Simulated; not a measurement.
CuSi2H3Cl at 2 levels of theory: results, times and hardware

CuSi2H3Cl has 7 atoms, and is taken here with a charge of +1 and with spin multiplicity 1. A run at the r²SCAN-D4/def2-SVP level (100 basis functions) took 1.9 s, on 1 thread of an Intel Xeon 6975P-C (Granite Rapids).

Neighbour distances: Cu–Si 2.34 Å, Si–Cl 2.01 Å, Cu–H 1.61 Å, Si–H 1.48 to 1.49 Å. No bond of normal length joins CuSiH2Cl and SiH, which come within 2.10 Å. Single points, computed with an electronic-structure code. Hardware for each run: 1 thread of an Intel Xeon 6975P-C (Granite Rapids).

Method     Basis                     Energy (hartree)  HOMO–LUMO gap (eV)  Wall time  Notes
r²SCAN-D4  def2-SVP (100 functions)  −2680.52537       1.81                1.9 s      no search from other starts
HF         STO-3G (48 functions)     −2647.58527       –                   1.9 s

No cost ratio is given, since the runs differ in settings.

The r²SCAN-D4/def2-SVP run was launched with:
    dft run input.yaml --threads 1 --pin off --max-ram 2610MiB --events-out events.jsonl --progress --plain --runs-dir runs

Times are wall-clock times, each measured once on a shared host, where other jobs can slow it. The times of the program are those of a development build of December 2026. Unless noted, its times include a search for a lower state from other starts. The results hold for the settings shown, and need not be converged.
